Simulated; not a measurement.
# C at 3 levels of theory: results, times and hardware

The system is a periodic cell of composition C. A run at the HSE06 level (216 atoms, 1×1×1 k mesh) needed 4.6 min, on 8 threads of an Intel Xeon Platinum 8259CL (Cascade Lake).

Cell: 216 atoms, space group Fd-3m, edges of 10.710 Å, angles of 90°, 5.69 Å³ per atom. Single points with forces and field gradients, computed with an electronic-structure code. Settings: a 1×1×1 k mesh; no spin polarisation. Hardware for each run: 8 threads of an Intel Xeon Platinum 8259CL (Cascade Lake).

| Method | Basis | Gap (eV) | Wall time |
| --- | --- | --- | --- |
| PBE | PAW, 420 eV | 4.15 | 12 s |
| r²SCAN | PAW, 500 eV | 4.36 | 20 s |
| HSE06 | PAW, 420 eV | 5.33 | 4.6 min |

With matching settings and hardware, HSE06 took about 24 times as long as PBE. No ratio to PBE is drawn for r²SCAN, since the runs differ in settings. The gap is 1.18 eV wider with HSE06 than with PBE.

The HSE06 run was launched with `dft run input.yaml --threads 8 --pin off --max-ram 18432MiB --backend cpu --events-out ev --progress --plain --runs-dir out`.

Each time is the wall time of a single run on a host shared with other jobs, which makes it rough. The program was a development build of December 2026, and later builds may differ in speed. Gaps are read on the k mesh, which can miss the band edges. The results hold for the settings shown, and need not be converged.
